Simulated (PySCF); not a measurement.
# Timings for C6H6F2O2: revPBE, PBE0 and more

C6H6F2O2 (SMILES Cc1ccc(OC(F)F)o1) has 16 atoms, and is taken here as neutral and with spin multiplicity 1. A TDDFT calculation at the PBE0/def2-SVPD level (260 basis functions) needed 43 s in PySCF, on 1 thread of an Arm Neoverse V2.

Neighbour distances: C–F 1.34 to 1.35 Å, C–O 1.34 to 1.37 Å, C–C 1.36 to 1.48 Å, C–H 1.07 to 1.10 Å. TDDFT calculations with polarisability, computed with PySCF 2.14.0 (with in-house routines). Settings: density fitting. Each one ran with 1 thread of an Arm Neoverse V2.
- revPBE (cc-pVDZ, 170 functions; 6 singlets and 2 triplets): 33 s; lowest singlet excitation 5.72 eV, HOMO–LUMO gap 4.59 eV
- BHandHLYP (pcSseg-1, 200 functions; 1 singlet and 2 triplets): 23 s; lowest singlet excitation 6.11 eV, HOMO–LUMO gap 8.58 eV
- PBE0 (def2-SVPD, 260 functions; 6 singlets and 2 triplets): 43 s; lowest singlet excitation 5.74 eV, HOMO–LUMO gap 6.51 eV

No ratio to revPBE/cc-pVDZ is drawn for BHandHLYP/pcSseg-1 or PBE0/def2-SVPD, since the runs differ in settings.

Times are wall-clock times, each measured once on a shared host, where other jobs can slow it. Results belong to these settings; their convergence is not shown here.
